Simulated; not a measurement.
# CClGeN: results and run times by method

CClGeN (SMILES N#[C][Ge][Cl]) has 4 atoms, and is taken here as neutral and with spin multiplicity 3, which need not be its ground state. A run at the CCSD(T)/def2-TZVPP level (152 basis functions) needed 2.5 min, on 1 thread of an Intel Xeon 6975P-C (Granite Rapids). Every run below took under five minutes.

Neighbour distances: Ge–Cl 2.15 Å, Ge–C 1.92 Å, C–N 1.16 Å. Single points, computed with an electronic-structure code. Settings: unrestricted. Hardware for each run: 1 thread of an Intel Xeon 6975P-C (Granite Rapids).
- r²SCAN-D4 (def2-SVP, 78 functions; no search from other starts): 1.9 s; energy −2629.43356 hartree
- HF (STO-3G, 37 functions): 0.40 s; energy −2597.45306 hartree

No ratio is drawn from the two times, since the runs differ in settings. ⟨S²⟩ of the unrestricted determinant reaches 2.19, against 2.00 for a pure spin state.

Another geometry was used too. Neighbour distances: Ge–Cl 2.15 Å, Ge–C 1.89 Å, C–N 1.17 Å. Single point, run with an electronic-structure code. Settings: def2-TZVPP (152 functions); unrestricted. CCSD(T) (16 frozen orbitals) took 2.5 min on 1 thread of an Intel Xeon 6975P-C (Granite Rapids). Result: energy −2627.97513 hartree, correlation energy −0.77077 hartree.

Another geometry was used too. Neighbour distances: Ge–Cl 2.18 Å, Ge–C 1.99 Å, C–N 1.16 Å. Single point, run with an electronic-structure code. Settings: def2-TZVPD (174 functions); unrestricted. PBE0 took 7.5 s on 1 thread of an Intel Xeon 6975P-C (Granite Rapids). Result: energy −2629.51391 hartree.

The CCSD(T)/def2-TZVPP run was launched with `dft run input.yaml --threads 1 --pin off --max-ram 2610MiB --events-out events.jsonl --progress --plain --runs-dir runs`.

Times are wall-clock times, each measured once on a shared host, where other jobs can slow it. The times of the program are those of a development build of December 2026. Unless noted, its times include a search for a lower state from other starts. Results belong to these settings; their convergence is not shown here.
